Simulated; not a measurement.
# How long does CCSD(T) take for CH4S2Si?

CH4S2Si (SMILES CS[Si]S) has 8 atoms, and is taken here as neutral and with spin multiplicity 1. A run at the CCSD(T)/cc-pVDZ level (88 basis functions) needed 14 s, on 1 thread of an Intel Xeon Platinum 8375C (Ice Lake).

Neighbour distances: Si–S 2.13 to 2.15 Å, C–S 1.81 Å, S–H 1.34 Å, C–H 1.09 Å. Single points, computed with an electronic-structure code. Settings: cc-pVDZ (88 functions). Each one ran with 1 thread of an Intel Xeon Platinum 8375C (Ice Lake).

| Method | Energy (hartree) | Correlation energy (hartree) | HOMO–LUMO gap (eV) | Wall time | Notes |
| --- | --- | --- | --- | --- | --- |
| BLYP | −1126.37953 | – | 3.32 | 7.2 s |  |
| PBE | −1125.87154 | – | 3.28 | 6.6 s |  |
| r²SCAN | −1126.31272 | – | 3.54 | 12 s |  |
| HF | −1124.21817 | – | 10.49 | 3.3 s |  |
| B3LYP | −1126.46982 | – | 4.73 | 9.0 s |  |
| PBE0 | −1125.97185 | – | 5.05 | 8.4 s |  |
| ωB97M-V | −1126.33234 | – | 9.06 | 53 s |  |
| PBE-QIDH | −1125.65668 | – | – | 11 s | 16 frozen orbitals |
| MP2 | −1124.71204 | −0.49387 | – | 4.2 s | 16 frozen orbitals |
| RPA@PBE | −1125.02408 | −0.84370 | – | 11 s | 16 frozen orbitals |
| CCSD(T) | −1124.78549 | −0.56732 | – | 14 s | 16 frozen orbitals |

On like hardware and at like settings, PBE-QIDH took about 1.7 times as long as PBE, MP2 about 0.64 times and RPA@PBE about 1.6 times. A ratio under one can come from fewer iterations or a quieter host. No ratio to PBE is drawn for r²SCAN or CCSD(T), since the runs differ in settings. MP2 gives 87 % of the correlation energy of CCSD(T).

The CCSD(T) run was launched with `dft run run.yaml --threads 1 --pin off --max-ram 2610MiB --events-out events.jsonl --progress --plain --runs-dir runs`.

Each time is the wall time of a single run on a host shared with other jobs, which makes it rough. The program was a development build of December 2026, and later builds may differ in speed. Unless noted, its times include a search for a lower state from other starts. Results belong to these settings; their convergence is not shown here.
